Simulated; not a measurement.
The cost of calculations on Rb2Cl2

Rb2Cl2 has 4 atoms, and is taken here as neutral and with spin multiplicity 1. A run at the CCSD(T)/def2-TZVPP level (164 basis functions) took 33 s, on 4 threads of an Arm Neoverse V1, building on an earlier run.

Neighbour distances: Rb–Rb 4.30 Å, Rb–Cl 3.06 to 3.07 Å. Single points, run with an electronic-structure code. Settings: no search from other starts. Hardware for each run: 4 threads of an Arm Neoverse V1.

Method     Basis                       Energy (hartree)  Correlation energy (hartree)  HOMO–LUMO gap (eV)  Wall time  Notes
BLYP-D4    def2-TZVP (140 functions)   −968.76678        –                             3.75                2.3 s      core potential; started from an earlier run
PBE-D4     def2-TZVP (140 functions)   −968.45347        –                             3.93                2.8 s      core potential; started from an earlier run
B97M-V     def2-TZVP (140 functions)   −968.63655        –                             4.41                8.5 s      core potential; started from an earlier run
r²SCAN-D4  def2-TZVP (140 functions)   −968.80780        –                             4.87                4.0 s      core potential; started from an earlier run
HF         STO-3G (62 functions)       −6724.77554       –                             13.49               0.30 s
B3LYP      def2-TZVPD (158 functions)  −968.89477        –                             –                   6.0 s      unrestricted; core potential; also forces
LC-ωPBE    def2-TZVP (140 functions)   −968.64412        –                             9.44                2.0 s      core potential; started from an earlier run
ωB97X-V    def2-TZVP (140 functions)   −968.69032        –                             9.11                7.0 s      core potential; started from an earlier run
B2PLYP     def2-TZVP (140 functions)   −968.40910        –                             –                   3.4 s      10 frozen orbitals; core potential; started from an earlier run
MP2        def2-TZVP (140 functions)   −967.38186        −0.52823                      –                   0.95 s     10 frozen orbitals; core potential; started from an earlier run
RPA@PBE    def2-TZVP (140 functions)   −967.68219        −0.85563                      –                   3.1 s      10 frozen orbitals; core potential; started from an earlier run
CCSD(T)    def2-TZVPP (164 functions)  −967.51330        −0.65934                      –                   33 s       10 frozen orbitals; core potential; started from an earlier run

No ratio to PBE-D4/def2-TZVP is drawn for the higher levels, because of different settings or a start from an earlier run.

The CCSD(T)/def2-TZVPP run was launched with:
    dft run in.yaml --threads 4 --pin off --events-out ev --progress --plain --max-ram 3916MiB

Each time is the wall time of a single run on a host shared with other jobs, which makes it rough. The program was a development build of December 2026, and later builds may differ in speed. The results hold for the settings shown, and need not be converged.
